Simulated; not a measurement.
# PF6 at 2 levels of theory: results, times and hardware

PF6 (SMILES F[P-](F)(F)(F)(F)F) has 7 atoms, and is taken here with a charge of −1 and with spin multiplicity 3, which need not be its ground state. A run at the PBE0/def2-SVPD level (162 basis functions) finished in 78 s, on 2 threads of an Intel Xeon Platinum 8259CL (Cascade Lake).

Neighbour distances: P–F 1.64 Å. Single point, run with an electronic-structure code. Settings: def2-SVPD (162 functions); unrestricted. PBE0 took 78 s on 2 threads of an Intel Xeon Platinum 8259CL (Cascade Lake). Result: energy −939.13770 hartree.

Another geometry was used too. Neighbour distances: P–F 1.63 Å. Single point, run with an electronic-structure code. Settings: def2-SVPD (162 functions); unrestricted; no search from other starts. r²SCAN-D4 took 23 s on 2 threads of an Intel Xeon Platinum 8259CL (Cascade Lake). Result: energy −939.58281 hartree.

The highest filled level lies above zero in at least one run, where the extra charge is then held only by the finite basis.

The PBE0 run was launched with `dft run input.yaml --threads 2 --pin off --max-ram 6090MiB --events-out events.jsonl --progress --plain --runs-dir runs`.

Each time is the wall time of a single run on a host shared with other jobs, which makes it rough. The times of the program are those of a development build of December 2026. Unless noted, its times include a search for a lower state from other starts. The results hold for the settings shown, and need not be converged.
